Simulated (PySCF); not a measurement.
# Timings for C6H7F3: ωB97X-D and PBE0

C6H7F3 (SMILES C=CC=C(C)C(F)(F)F) has 16 atoms, and is taken here as neutral and with spin multiplicity 1. A run at the PBE0/def2-SVP level (161 basis functions) took 12 s in PySCF, on 1 thread of an Intel Xeon Platinum 8488C (Sapphire Rapids).

Neighbour distances: C–F 1.34 to 1.35 Å, C–C 1.33 to 1.50 Å, C–H 1.08 to 1.09 Å. NMR calculation, computed with PySCF 2.14.0 (with in-house routines). Settings: pcSseg-1 (188 functions); density fitting; continuum solvent, chloroform. ωB97X-D took 37 s on 1 thread of an Intel Xeon Platinum 8488C (Sapphire Rapids). Result: mean C shielding 69.5 ppm, mean H shielding 27.19 ppm, HOMO–LUMO gap 9.24 eV.

The geometry is the same as above. Single point, computed with PySCF 2.14.0 (with in-house routines). Settings: def2-SVP (161 functions); density fitting; continuum solvent, chloroform. PBE0 took 12 s on 1 thread of an Intel Xeon Platinum 8488C (Sapphire Rapids). Result: energy −531.39950 hartree, HOMO–LUMO gap 5.79 eV, dipole 2.81 D.

Times are wall-clock times, each measured once on a host shared with other jobs, which makes it rough. The results hold for the settings shown, and need not be converged.
